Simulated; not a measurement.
What PBEsol and HSE06 cost for Li31VCl32

The system is a supercell of composition Li31VCl32. A run at the HSE06 level (64 atoms, 1×1×1 shifted k mesh) took 42 s, on one NVIDIA GB300 GPU and 8 threads of an Arm Neoverse V2. Every run below took under a minute.

Cell: 64 atoms, edges of 10.133 Å, angles of 90°, 16.26 Å³ per atom. Single point with forces, populations and analysis of states, computed with an electronic-structure code. Settings: plane waves to 420 eV with PAW; a 1×1×1 shifted k mesh; no spin polarisation; symmetry off. HSE06 took 42 s on one NVIDIA GB300 GPU and 8 threads of an Arm Neoverse V2. Result: gap 2.07 eV, largest force 0.304 eV/Å.

Starting cell: 64 atoms, edges of 10.133 Å, angles of 90°, 16.26 Å³ per atom. Its atoms' positions may differ from those above. Relaxation of the atoms, computed with an electronic-structure code. Further output: populations. Settings: plane waves to 420 eV with PAW; a 1×1×1 shifted k mesh; spin-polarised; symmetry off. PBEsol took 11 s on one NVIDIA GB200 GPU and 8 threads of an Arm Neoverse V2. Result: gap 0.27 eV, net moment 4.00 μB.

The HSE06 run was launched with:
    dft run in.yaml --threads 8 --pin off --max-ram 118750MiB --runs-dir r --events-out ev --progress --plain --backend cuda --devices 0,

Times are wall-clock times, each measured once on a host shared with other jobs, which makes it rough. Other jobs may have used the GPU too. The times of the program are those of a development build of December 2026. With spin, its times can include a search for a lower state. Gaps lie between the cell's highest filled and lowest empty level on the k mesh. The results hold for the settings shown, and need not be converged.
